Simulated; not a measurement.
The cost of calculations on C5H4F3O

C5H4F3O (SMILES FCC(F)(F)O[c+]1cc1) has 13 atoms, and is taken here with a charge of +1 and with spin multiplicity 1. A run at the r²SCAN-D4/def2-SVP level (146 basis functions) needed 2.0 s, on 4 threads of an Arm Neoverse V1. Every run below took under ten seconds.

Neighbour distances: C–F 1.32 to 1.36 Å, C–O 1.26 to 1.45 Å, C–C 1.36 to 1.53 Å, C–H 1.07 to 1.10 Å. Single points, computed with an electronic-structure code. Each one ran with 4 threads of an Arm Neoverse V1.

Method     Basis                     Energy (hartree)  Wall time  Notes
r²SCAN-D4  def2-SVP (146 functions)  −566.61025        2.0 s      no search from other starts
HF         STO-3G (49 functions)     −557.01131        0.22 s

No cost ratio is given, since the runs differ in settings.

The r²SCAN-D4/def2-SVP run was launched with:
    dft run input.yaml --threads 4 --pin off --max-ram 7830MiB --events-out events.jsonl --progress --plain --runs-dir runs

Each time is the wall time of a single run on a shared host, where other jobs can slow it. The program was a development build of December 2026, and later builds may differ in speed. Unless noted, its times include a search for a lower state from other starts. Results belong to these settings; their convergence is not shown here.
